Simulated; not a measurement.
# Timings for SiHO2F: PBE, CCSD(T) and more

SiHO2F has 5 atoms, and is taken here as neutral and with spin multiplicity 1. A run at the CCSD(T)/def2-TZVPP level (149 basis functions) finished in 20 s, on 2 threads of an Intel Xeon Platinum 8259CL (Cascade Lake). Every run below took under a minute.

Neighbour distances: Si–O 1.63 to 1.70 Å, O–F 1.43 Å, O–H 0.96 Å. Single points, run with an electronic-structure code. Settings: def2-TZVPP (149 functions). Each run used 2 threads of an Intel Xeon Platinum 8259CL (Cascade Lake).

| Method | Energy (hartree) | Correlation energy (hartree) | HOMO–LUMO gap (eV) | Wall time | Notes |
| --- | --- | --- | --- | --- | --- |
| PBE-D4 | −540.06345 | – | – | 1.6 s |  |
| r²SCAN-D4 | −540.30614 | – | – | 2.1 s |  |
| B3LYP-D4 | −540.47157 | – | – | 2.1 s |  |
| PBE0-D4 | −540.06827 | – | 6.00 | 1.8 s |  |
| ωB97M-V | −540.36970 | – | – | 5.5 s |  |
| CCSD(T) | −539.59644 | −0.87562 | – | 20 s | 8 frozen orbitals |

With matching settings and hardware, r²SCAN-D4 took about 1.3 times as long as PBE-D4, ωB97M-V about 3.3 times and CCSD(T) about 12 times.

The CCSD(T) run was launched with `dft run in.yaml --threads 2 --pin off --events-out ev --progress --plain --max-ram 4352MiB`.

Times are wall-clock times, each measured once on a host shared with other jobs, which makes it rough. The times of the program are those of a development build of December 2026. Unless noted, its times include a search for a lower state from other starts. Results belong to these settings; their convergence is not shown here.
